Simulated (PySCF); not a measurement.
# Timings for PbF5: BLYP, B3LYP and more

PbF5 has 6 atoms, and is taken here with a charge of −1 and with spin multiplicity 1. A run at the B3LYP level (96 basis functions) took 3.8 s in PySCF, on 2 threads of an Arm Neoverse V1, building on an earlier run. Every run below took under ten seconds.

Neighbour distances: Pb–F 2.05 to 2.06 Å. Single points with forces, run with PySCF 2.14.0. Settings: Pb def2-SVP with ECP60, F def2-SVP (96 functions); density fitting; started from an earlier run. Each run used 2 threads of an Arm Neoverse V1.

| Method | Energy (hartree) | HOMO–LUMO gap (eV) | Wall time |
| --- | --- | --- | --- |
| BLYP | −691.74507 | 3.45 | 4.1 s |
| B3LYP | −691.86334 | 5.68 | 3.8 s |
| PBE0 | −691.32425 | 6.21 | 3.5 s |
| ωB97X | −691.73028 | 10.78 | 4.8 s |

No ratio to BLYP is drawn for B3LYP, PBE0 or ωB97X, because of a start from an earlier run.

The B3LYP run was launched with `OMP_NUM_THREADS=2 python run.py`.

Each time is the wall time of a single run on a host shared with other jobs, which makes it rough. The results hold for the settings shown, and need not be converged.
